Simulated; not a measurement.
# C4H5BOSe: results and run times by method

C4H5BOSe (SMILES Bc1[se]ccc1O) has 12 atoms, and is taken here as neutral and with spin multiplicity 1. A run at the CCSD(T)/def2-SVP level (141 basis functions) finished in 2.1 min, on 2 threads of an AMD EPYC (Zen 3).

Neighbour distances include: C–Se 1.84 to 1.89 Å, C–O 1.35 Å, C–C 1.38 to 1.43 Å, B–C 1.51 Å. Single points, run with an electronic-structure code. Each run used 2 threads of an AMD EPYC (Zen 3).
- MP2 (def2-TZVPP, 304 functions; 15 frozen orbitals): 41 s; energy −2655.07453 hartree, correlation energy −1.24290 hartree
- CCSD(T) (def2-SVP, 141 functions; 15 frozen orbitals): 2.1 min; energy −2654.34202 hartree, correlation energy −1.09883 hartree

No ratio is drawn from the two times, since the runs differ in settings.

Another geometry was used too. Neighbour distances include: C–Se 1.84 to 1.89 Å, C–O 1.35 Å, C–C 1.36 to 1.42 Å, B–C 1.52 Å. Single point, run with an electronic-structure code. Settings: def2-SVP (141 functions); no search from other starts. r²SCAN-D4 took 6.9 s on 2 threads of an AMD EPYC (Zen 3). Result: energy −2656.39961 hartree, HOMO–LUMO gap 3.30 eV.

The CCSD(T)/def2-SVP run was launched with `dft run input.yaml --threads 2 --pin off --max-ram 5220MiB --events-out events.jsonl --progress --plain --runs-dir runs`.

Times are wall-clock times, each measured once on a shared host, where other jobs can slow it. The program was a development build of December 2026, and later builds may differ in speed. Unless noted, its times include a search for a lower state from other starts. Results belong to these settings; their convergence is not shown here.
